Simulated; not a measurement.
# C5H6N2O at 3 levels of theory: results, times and hardware

C5H6N2O (SMILES OCc1cnccn1) has 14 atoms, and is taken here as neutral and with spin multiplicity 1. A run at the CCSD(T)/def2-SVP level (142 basis functions) finished in 31 s, on 4 threads of an Arm Neoverse V1. Every run below took under a minute.

Neighbour distances include: C–O 1.39 Å, C–N 1.33 to 1.34 Å, C–C 1.40 to 1.51 Å, O–H 0.98 Å. Single points, computed with an electronic-structure code. Hardware for each run: 4 threads of an Arm Neoverse V1.
- MP2 (def2-TZVPP, 332 functions; 8 frozen orbitals): 9.0 s; energy −378.14151 hartree, correlation energy −1.42778 hartree
- CCSD(T) (def2-SVP, 142 functions; 8 frozen orbitals): 31 s; energy −377.53065 hartree, correlation energy −1.24671 hartree

No ratio is drawn from the two times, since the runs differ in settings.

Another geometry was used too. Neighbour distances include: C–O 1.40 Å, C–N 1.32 to 1.33 Å, C–C 1.39 to 1.50 Å, O–H 0.97 Å. Single point, computed with an electronic-structure code. Settings: def2-SVP (142 functions); no search from other starts. r²SCAN-D4 took 1.8 s on 4 threads of an Arm Neoverse V1. Result: energy −378.35878 hartree.

The CCSD(T)/def2-SVP run was launched with `dft run input.yaml --threads 4 --pin off --max-ram 7830MiB --events-out events.jsonl --progress --plain --runs-dir runs`.

Each time is the wall time of a single run on a host shared with other jobs, which makes it rough. The program was a development build of December 2026, and later builds may differ in speed. Unless noted, its times include a search for a lower state from other starts. The results hold for the settings shown, and need not be converged.
